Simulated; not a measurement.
# What PBE and CCSD(T) cost for CH5BSn

CH5BSn has 8 atoms, and is taken here as neutral and with spin multiplicity 1. A run at the CCSD(T)/def2-TZVPP level (182 basis functions) took 66 s, on 2 threads of an Arm Neoverse V1.

Neighbour distances include: Sn–C 2.15 Å, B–Sn 2.48 Å, B–C 1.59 Å, Sn–H 1.90 Å. Single points, run with an electronic-structure code. Settings: def2-TZVPP (182 functions); core potential. Each one ran with 2 threads of an Arm Neoverse V1.

| Method | Energy (hartree) | Correlation energy (hartree) | HOMO–LUMO gap (eV) | Wall time | Notes |
| --- | --- | --- | --- | --- | --- |
| PBE-D4 | −280.15237 | – | – | 2.2 s |  |
| r²SCAN-D4 | −280.28794 | – | – | 4.4 s |  |
| B3LYP-D4 | −280.34541 | – | – | 2.7 s |  |
| PBE0-D4 | −280.17335 | – | 3.55 | 2.9 s |  |
| ωB97M-V | −280.15489 | – | – | 9.5 s |  |
| CCSD(T) | −279.44476 | −0.65967 | – | 66 s | 6 frozen orbitals |

With matching settings and hardware, r²SCAN-D4 took about 2.0 times as long as PBE-D4, ωB97M-V about 4.3 times and CCSD(T) about 30 times.

The CCSD(T) run was launched with `dft run in.yaml --threads 2 --pin off --events-out ev --progress --plain --max-ram 4352MiB`.

Each time is the wall time of a single run on a shared host, where other jobs can slow it. The program was a development build of December 2026, and later builds may differ in speed. Unless noted, its times include a search for a lower state from other starts. The results hold for the settings shown, and need not be converged.
